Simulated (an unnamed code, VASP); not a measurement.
# The cost of calculations on NbMnO3

The system is a crystal of composition NbMnO3. A run at the r²SCAN+U level (5 atoms, 7×7×7 k mesh) needed 6.4 min in VASP, with 4 MPI ranks on an Intel Xeon Platinum 8488C (Sapphire Rapids).

Starting cell: 5 atoms, space group Pm-3m, edges of 3.584 Å, angles of 90°, 9.21 Å³ per atom. Relaxation of cell and atoms, computed with the unnamed code. Further output: populations. Settings: plane waves to 420 eV with PAW; a 3×3×3 k mesh; spin-polarised; PBE. Result: relaxed volume 10.63 Å³/atom, no gap, net moment 1.63 μB.

Another cell: 5 atoms, space group Pm-3m, edges of 3.589 Å, angles of 90°, 9.25 Å³ per atom. Single point with populations, computed with VASP 6.6.1. Settings: plane waves to 660 eV with PAW (Mn_pv, Nb_sv, O); a 7×7×7 k mesh; spin-polarised; symmetry off. r²SCAN+U (U = 4.03 eV on Mn) took 6.4 min with 4 MPI ranks on an Intel Xeon Platinum 8488C (Sapphire Rapids). Result: no gap, pressure 115.6 GPa, net moment 5.02 μB.

The time of r²SCAN+U includes a first step with PBE, which took 96 s.

Each step of the r²SCAN+U run was launched with `mpirun -np 4 vasp_std > vasp.out`.

Times are wall-clock times, each measured once on a host shared with other jobs, which makes it rough. The unnamed code was a development build of December 2026. The 3×3×3 mesh is coarse, and a denser one would cost more. Results belong to these settings; their convergence is not shown here.
